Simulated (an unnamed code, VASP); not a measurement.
# How long does r²SCAN0 take for CuS?

The system is a crystal of composition CuS. A run at the r²SCAN0-D4 level (2 atoms, 5×5×5 k mesh) finished in 4.5 min in VASP, with 1 MPI rank on an AMD EPYC 9R45 (Zen 5).

Cell: 2 atoms, space group F-43m, edges of 3.649 Å, angles of 60°, 17.17 Å³ per atom. Single points, run with VASP 6.6.1. Settings: no spin polarisation.

| Method | Basis | k mesh | Gap (eV) | Pressure (GPa) | Wall time | Hardware | Notes |
| --- | --- | --- | --- | --- | --- | --- | --- |
| PBE | PAW (Cu_GW, S_GW), 450 eV | 5×5×5 | none | 2.7 | 10 s | 1 MPI rank, Intel Xeon Platinum 8488C (Sapphire Rapids) |  |
| r²SCAN | PAW (Cu, S), 660 eV | 14×14×14 | none | 0.3 | 2.2 min | 1 MPI rank, Intel Xeon | also fields on a grid |
| r²SCAN0-D4 | PAW (Cu, S), 520 eV | 5×5×5 | none | −2.4 | 4.5 min | 1 MPI rank, AMD EPYC 9R45 (Zen 5) | PRECFOCK = Fast |

No ratio to PBE is drawn for r²SCAN or r²SCAN0-D4, since the runs differ in hardware and settings. The times of r²SCAN and r²SCAN0-D4 include a first step with PBE, which took 34 s and 3.5 s.

The starting cell is the same as above. Relaxations of cell and atoms, computed with the unnamed code. Settings: no spin polarisation.

| Method | Basis | k mesh | Relaxed volume (Å³/atom) | Gap (eV) |
| --- | --- | --- | --- | --- |
| PBE | PAW, 420 eV | 14×14×14 | 17.72 | none |
| r²SCAN | PAW, 500 eV | 9×9×9 | 17.24 | none |

Each step of the r²SCAN0-D4 run was launched with `mpirun -np 1 vasp_std > vasp.out`.

Each time is the wall time of a single run on a shared host, where other jobs can slow it. The unnamed code was a development build of December 2026. The results hold for the settings shown, and need not be converged.
